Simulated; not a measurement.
How long does r²SCAN take for CuSi2H4F?

CuSi2H4F has 8 atoms, and is taken here as neutral and with spin multiplicity 1. A run at the r²SCAN-D4/def2-SVP level (101 basis functions) took 11 s, on 1 thread of an AMD EPYC (Zen 3). Every run below took under a minute.

Neighbour distances: Cu–Si 2.26 Å, Si–F 1.66 Å, Cu–H 1.55 Å, Si–H 1.48 to 1.49 Å. No bond of normal length joins CuSiH3 and SiHF, which come within 2.72 Å. Single points, computed with an electronic-structure code. Hardware for each run: 1 thread of an AMD EPYC (Zen 3).

Method     Basis                     Energy (hartree)  HOMO–LUMO gap (eV)  Wall time  Notes
r²SCAN-D4  def2-SVP (101 functions)  −2321.06230       1.57                11 s       no search from other starts
HF         STO-3G (45 functions)     −2291.76675       –                   5.7 s

No cost ratio is given, since the runs differ in settings.

The r²SCAN-D4/def2-SVP run was launched with:
    dft run input.yaml --threads 1 --pin off --max-ram 2610MiB --events-out events.jsonl --progress --plain --runs-dir runs

Times are wall-clock times, each measured once on a shared host, where other jobs can slow it. The program was a development build of December 2026, and later builds may differ in speed. Unless noted, its times include a search for a lower state from other starts. Results belong to these settings; their convergence is not shown here.
